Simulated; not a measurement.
# MgGd: results and run times by method

The system is a crystal of composition MgGd. A relaxation of cell and atoms at the r²SCAN level (2 atoms, 8×8×8 k mesh) took 6.5 s, on 8 threads of an Intel Xeon 6975P-C (Granite Rapids). Every run below took under ten seconds.

Starting cell: 2 atoms, space group Pm-3m, edges of 3.837 Å, angles of 90°, 28.24 Å³ per atom. Relaxations of cell and atoms, run with an electronic-structure code. Further output: populations. Settings: an 8×8×8 k mesh; spin-polarised. Each one ran with 8 threads of an Intel Xeon 6975P-C (Granite Rapids).

| Method | Basis | Relaxed volume (Å³/atom) | Gap (eV) | Net moment (μB) | Wall time | Notes |
| --- | --- | --- | --- | --- | --- | --- |
| PBE | PAW, 420 eV | 28.20 | none | 7.55 | 1.8 s | also fields on a grid |
| PBEsol | PAW, 420 eV | 26.99 | none | 7.59 | 4.0 s | also fields on a grid |
| r²SCAN | PAW, 500 eV | 28.12 | none | 8.01 | 6.5 s |  |

No ratio to PBE is drawn for r²SCAN, since the runs differ in settings.

The r²SCAN run was launched with `dft run input.yaml --threads 8 --pin off --max-ram 14336MiB --backend cpu --events-out ev --progress --plain --runs-dir out`.

Each time is the wall time of a single run on a host shared with other jobs, which makes it rough. The program was a development build of December 2026, and later builds may differ in speed. Some runs may not have reached the lowest state. The results hold for the settings shown, and need not be converged.
